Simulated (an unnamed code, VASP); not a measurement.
Si49C48: results and run times by method

The system is a supercell of composition Si49C48. A run at the HSE06 level (97 atoms, 1×1×1 shifted k mesh) needed 15 s in the unnamed code, on one NVIDIA GB200 GPU and 8 threads of an Arm Neoverse V2.

Cell: 97 atoms, edges of 9.234, 10.663 and 10.076 Å, angles of 90°, 10.23 Å³ per atom. Single points with forces, populations and analysis of states, computed with the unnamed code. Settings: a 1×1×1 shifted k mesh; no spin polarisation; symmetry off. Each run used one NVIDIA GB200 GPU and 8 threads of an Arm Neoverse V2.

Method  Basis        Gap (eV)  Largest force (eV/Å)  Wall time
r²SCAN  PAW, 500 eV  0.23      0.284                 3.7 s
HSE06   PAW, 420 eV  –         0.277                 15 s

No cost ratio is given, since the runs differ in settings. At one k point in this cell, the results of HSE06 may be off.

The cell is the same as above. Single point with forces, stress and fields on a grid, computed with VASP 6.6.1. Settings: plane waves to 520 eV with PAW (C, Si); a 1×1×1 shifted k mesh; no spin polarisation; symmetry off. PBEsol result: gap 0.15 eV, pressure 3.2 GPa, largest force 0.346 eV/Å.

The HSE06 run was launched with:
    dft run in.yaml --threads 8 --pin off --max-ram 118750MiB --runs-dir r --events-out ev --progress --plain --backend cuda --devices 0, --max-vram 170GiB

Times are wall-clock times, each measured once on a host shared with other jobs, which makes it rough. Other jobs may have used the GPU too. The unnamed code was a development build of December 2026, and later builds may differ in speed. Gaps lie between the cell's highest filled and lowest empty level on the k mesh. Results belong to these settings; their convergence is not shown here.
